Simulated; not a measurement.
# C3F6 at 2 levels of theory: results, times and hardware

C3F6 (SMILES FC1(F)C(F)(F)C1(F)F) has 9 atoms, and is taken here as neutral and with spin multiplicity 3, which need not be its ground state. A run at the r²SCAN-D4/def2-SVP level (126 basis functions) needed 9.6 s, on 2 threads of an Intel Xeon Platinum 8259CL (Cascade Lake). Every run below took under a minute.

Neighbour distances: C–F 1.33 Å, C–C 1.52 Å. Single point, computed with an electronic-structure code. Settings: def2-SVP (126 functions); unrestricted; no search from other starts. r²SCAN-D4 took 9.6 s on 2 threads of an Intel Xeon Platinum 8259CL (Cascade Lake). Result: energy −712.20284 hartree.

Another geometry was used too. Neighbour distances: C–F 1.32 Å, C–C 1.52 Å. Single point with forces, computed with an electronic-structure code. Settings: cc-pVDZ (126 functions); unrestricted. PBEsol took 26 s on 4 threads of an Intel Xeon Platinum 8375C (Ice Lake). Result: energy −710.21274 hartree, dipole 0.87 D.

The r²SCAN-D4/def2-SVP run was launched with `dft run input.yaml --threads 2 --pin off --max-ram 6090MiB --events-out events.jsonl --progress --plain --runs-dir runs`.

Times are wall-clock times, each measured once on a shared host, where other jobs can slow it. The program was a development build of December 2026, and later builds may differ in speed. Unless noted, its times include a search for a lower state from other starts. Results belong to these settings; their convergence is not shown here.
